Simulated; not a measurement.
# Timings for C7H13BO2: BLYP, CCSD(T) and more

C7H13BO2 (SMILES CC1=CC(C)=[O+][B-](C)(C)O1) has 23 atoms, and is taken here as neutral and with spin multiplicity 1. A run at the CCSD(T)/def2-TZVPP level (492 basis functions) took 47 s, on one NVIDIA H100 GPU and 4 threads of an AMD EPYC 7R13 (Zen 3).

Neighbour distances include: C–O 1.27 Å, B–O 1.55 Å, C–C 1.39 to 1.49 Å, B–C 1.59 to 1.60 Å. Single points, computed with an electronic-structure code. Each run used one NVIDIA H100 GPU and 4 threads of an AMD EPYC 7R13 (Zen 3).

| Method | Basis | Energy (hartree) | Correlation energy (hartree) | HOMO–LUMO gap (eV) | Dipole (D) | Wall time | Notes |
| --- | --- | --- | --- | --- | --- | --- | --- |
| BLYP-D4 | def2-TZVPP (492 functions) | −449.98576 | – | 2.86 | – | 1.9 s |  |
| revPBE-D4 | def2-TZVPP (492 functions) | −450.04813 | – | 2.86 | – | 2.0 s |  |
| B97M-V | def2-TZVPP (492 functions) | −450.11304 | – | 3.37 | – | 3.0 s |  |
| r²SCAN-D4 | def2-TZVPP (492 functions) | −449.87879 | – | 3.21 | 4.53 | 2.7 s | also forces |
| CAM-B3LYP-D4 | def2-TZVPP (492 functions) | −449.92185 | – | 7.36 | – | 2.8 s |  |
| HSE06-D4 | def2-TZVPP (492 functions) | −449.58524 | – | 4.14 | – | 2.8 s |  |
| PBE0-D4 | def2-TZVPP (492 functions) | −449.61172 | – | 4.92 | – | 2.4 s |  |
| PBE-QIDH | def2-TZVPP (492 functions) | −449.52885 | – | – | – | 4.2 s | 10 frozen orbitals |
| MP2 | def2-QZVPP (960 functions) | −449.18481 | −1.85734 | – | – | 6.5 s | 10 frozen orbitals |
| RPA@PBE | def2-TZVPP (492 functions) | −450.02348 | −2.82449 | – | – | 3.9 s | 10 frozen orbitals |
| CCSD(T) | def2-TZVPP (492 functions) | −449.19185 | −1.88428 | – | – | 47 s | 10 frozen orbitals |

No ratio to BLYP-D4/def2-TZVPP is drawn for the higher levels, because of different settings or a GPU on a shared host.

The CCSD(T)/def2-TZVPP run was launched with `dft run in.yaml --threads 4 --pin off --events-out ev --progress --plain --max-ram 46080MiB --backend cuda --devices 0, --max-vram 37GiB`.

Each time is the wall time of a single run on a host shared with other jobs, which makes it rough. Other jobs may have used the GPU too. The program was a development build of December 2026, and later builds may differ in speed. Unless noted, its times include a search for a lower state from other starts. The results hold for the settings shown, and need not be converged.
